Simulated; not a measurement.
C4H7FSe: results and run times by method

C4H7FSe (SMILES CC1C[Se]C1F) has 13 atoms, and is taken here as neutral and with spin multiplicity 1. A run at the r²SCAN-D4/def2-SVP level (137 basis functions) needed 2.0 s, on 4 threads of an Arm Neoverse V1. Every run below took under ten seconds.

Neighbour distances: C–Se 1.99 Å, C–F 1.36 Å, C–C 1.52 to 1.54 Å, C–H 1.09 Å. Single points, run with an electronic-structure code. Each run used 4 threads of an Arm Neoverse V1.

Method     Basis                     Energy (hartree)  Wall time  Notes
r²SCAN-D4  def2-SVP (137 functions)  −2657.38113       2.0 s      no search from other starts
HF         STO-3G (50 functions)     −2625.29612       0.22 s

No cost ratio is given, since the runs differ in settings.

The r²SCAN-D4/def2-SVP run was launched with:
    dft run input.yaml --threads 4 --pin off --max-ram 7830MiB --events-out events.jsonl --progress --plain --runs-dir runs

Each time is the wall time of a single run on a host shared with other jobs, which makes it rough. The program was a development build of December 2026, and later builds may differ in speed. Unless noted, its times include a search for a lower state from other starts. The results hold for the settings shown, and need not be converged.
